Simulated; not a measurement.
# Timings for C3H5O2: BLYP, CCSD(T) and more

C3H5O2 (SMILES [CH2]OC(C)=O) has 10 atoms, and is taken here as neutral and with spin multiplicity 2. A run at the CCSD(T)/def2-TZVPP level (225 basis functions) took 12 min, on 4 threads of an AMD EPYC 7B13 (Zen 3).

Neighbour distances: C–O 1.20 to 1.36 Å, C–C 1.49 Å, C–H 1.08 to 1.09 Å. Single points, run with an electronic-structure code. Settings: unrestricted. Each one ran with 4 threads of an AMD EPYC 7B13 (Zen 3).

| Method | Basis | Energy (hartree) | Correlation energy (hartree) | Dipole (D) | Wall time | Notes |
| --- | --- | --- | --- | --- | --- | --- |
| BLYP-D4 | def2-TZVPP (225 functions) | −267.77432 | – | – | 2.2 s |  |
| revPBE-D4 | def2-TZVPP (225 functions) | −267.77600 | – | – | 2.0 s |  |
| B97M-V | def2-TZVPP (225 functions) | −267.78874 | – | – | 7.5 s |  |
| r²SCAN-D4 | def2-TZVPP (225 functions) | −267.69543 | – | 1.98 | 4.4 s | also forces |
| BHLYP-D4 | def2-TZVPP (225 functions) | −267.69191 | – | – | 3.7 s |  |
| HSE06-D4 | def2-TZVPP (225 functions) | −267.52240 | – | – | 3.4 s |  |
| PBE0-D4 | def2-TZVPP (225 functions) | −267.53628 | – | – | 3.1 s |  |
| PBE-QIDH | def2-TZVPP (225 functions) | −267.48747 | – | – | 5.0 s | 5 frozen orbitals |
| MP2 | x2c-TZVPPall (225 functions) | −267.39471 | −0.93164 | – | 10 s | 5 frozen orbitals |
| RPA@PBE | def2-TZVPP (225 functions) | −267.74365 | −1.49202 | – | 5.5 s | 5 frozen orbitals |
| CCSD(T) | def2-TZVPP (225 functions) | −267.31469 | −0.99920 | – | 12 min | 5 frozen orbitals |

No ratio to BLYP-D4/def2-TZVPP is drawn for the higher levels, because of different settings or searches for a lower state.

The CCSD(T)/def2-TZVPP run was launched with `dft run in.yaml --threads 4 --pin off --events-out ev --progress --plain --max-ram 10444MiB`.

Each time is the wall time of a single run on a shared host, where other jobs can slow it. The program was a development build of December 2026, and later builds may differ in speed. Unless noted, its times include a search for a lower state from other starts. The results hold for the settings shown, and need not be converged.
